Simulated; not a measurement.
# Timings for Zr3TiC4: PBE, r²SCAN and more

The system is a crystal of composition Zr3TiC4. A run at the r²SCAN level (8 atoms, 12×8×6 k mesh) finished in 66 s, on 4 threads of an Intel Xeon Platinum 8259CL (Cascade Lake). Every run below took under five minutes.

Cell: 8 atoms, space group Pmmm, edges of 3.271, 4.633 and 6.538 Å, angles of 90°, 12.39 Å³ per atom. Single points with forces and stress, computed with an electronic-structure code. Settings: no spin polarisation. Hardware for each run: 4 threads of an Intel Xeon Platinum 8259CL (Cascade Lake).

| Method | Basis | k mesh | Gap (eV) | Pressure (GPa) | Largest force (eV/Å) | Wall time | Notes |
| --- | --- | --- | --- | --- | --- | --- | --- |
| LDA | PAW, 420 eV | 12×8×6 | none | −10.3 | 0.017 | 63 s | also bands on a path, DOS, Bader charges, populations and fields on a grid |
| PBE | PAW, 420 eV | 6×6×4 | none | 0.0 | 0.008 | 2.9 s |  |
| r²SCAN | PAW, 500 eV | 12×8×6 | none | 0.1 | 0.029 | 66 s | also bands on a path, DOS, Bader charges and populations |

No ratio to PBE is drawn for r²SCAN, since the runs differ in settings.

The r²SCAN run was launched with `dft run input.yaml --threads 4 --pin off --max-ram 8192MiB --backend cpu --events-out ev --progress --plain --runs-dir out`.

Times are wall-clock times, each measured once on a host shared with other jobs, which makes it rough. The times of the program are those of a development build of December 2026. Results belong to these settings; their convergence is not shown here.
